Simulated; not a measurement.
# Al2NH3F at 2 levels of theory: results, times and hardware

Al2NH3F has 7 atoms, and is taken here with a charge of +1 and with spin multiplicity 1. A run at the r²SCAN-D4/def2-SVP level (79 basis functions) finished in 4.8 s, on 1 thread of an AMD EPYC (Zen 3).

Neighbour distances include: Al–Al 2.70 Å, Al–F 1.62 Å, Al–N 1.79 to 1.83 Å, Al–H 1.52 to 1.64 Å. Single points, run with an electronic-structure code. Hardware for each run: 1 thread of an AMD EPYC (Zen 3).

| Method | Basis | Energy (hartree) | HOMO–LUMO gap (eV) | Wall time | Notes |
| --- | --- | --- | --- | --- | --- |
| r²SCAN-D4 | def2-SVP (79 functions) | −640.70351 | 5.51 | 4.8 s | no search from other starts |
| HF | STO-3G (31 functions) | −631.48895 | – | 0.48 s |  |

No cost ratio is given, since the runs differ in settings.

The r²SCAN-D4/def2-SVP run was launched with `dft run input.yaml --threads 1 --pin off --max-ram 2610MiB --events-out events.jsonl --progress --plain --runs-dir runs`.

Times are wall-clock times, each measured once on a shared host, where other jobs can slow it. The program was a development build of December 2026, and later builds may differ in speed. Unless noted, its times include a search for a lower state from other starts. Results belong to these settings; their convergence is not shown here.
